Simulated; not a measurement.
Timings for C2H5Si2: PBE, CCSD(T) and more

C2H5Si2 (SMILES [SiH2+]C1=[SiH]C1) has 9 atoms, and is taken here with a charge of +1 and with spin multiplicity 1. A run at the CCSD(T)/def2-TZVPP level (216 basis functions) finished in 79 s, on 2 threads of an Arm Neoverse V1. Every run below took under five minutes.

Neighbour distances: Si–C 1.71 to 1.81 Å, C–C 1.58 Å, Si–H 1.47 Å, C–H 1.09 Å. Single points, run with an electronic-structure code. Settings: def2-TZVPP (216 functions). Hardware for each run: 2 threads of an Arm Neoverse V1.

Method     Energy (hartree)  Correlation energy (hartree)  HOMO–LUMO gap (eV)  Wall time  Notes
PBE-D4     −657.45193        –                             –                   3.0 s
r²SCAN-D4  −657.74658        –                             –                   7.0 s
B3LYP-D4   −657.90467        –                             –                   4.0 s
PBE0-D4    −657.51125        –                             4.22                4.5 s
ωB97M-V    −657.76563        –                             –                   14 s
CCSD(T)    −656.77401        −0.59888                      –                   79 s       12 frozen orbitals

With matching settings and hardware, r²SCAN-D4 took about 2.4 times as long as PBE-D4, ωB97M-V about 4.6 times and CCSD(T) about 27 times.

The CCSD(T) run was launched with:
    dft run in.yaml --threads 2 --pin off --events-out ev --progress --plain --max-ram 4352MiB

Each time is the wall time of a single run on a host shared with other jobs, which makes it rough. The program was a development build of December 2026, and later builds may differ in speed. Unless noted, its times include a search for a lower state from other starts. Results belong to these settings; their convergence is not shown here.
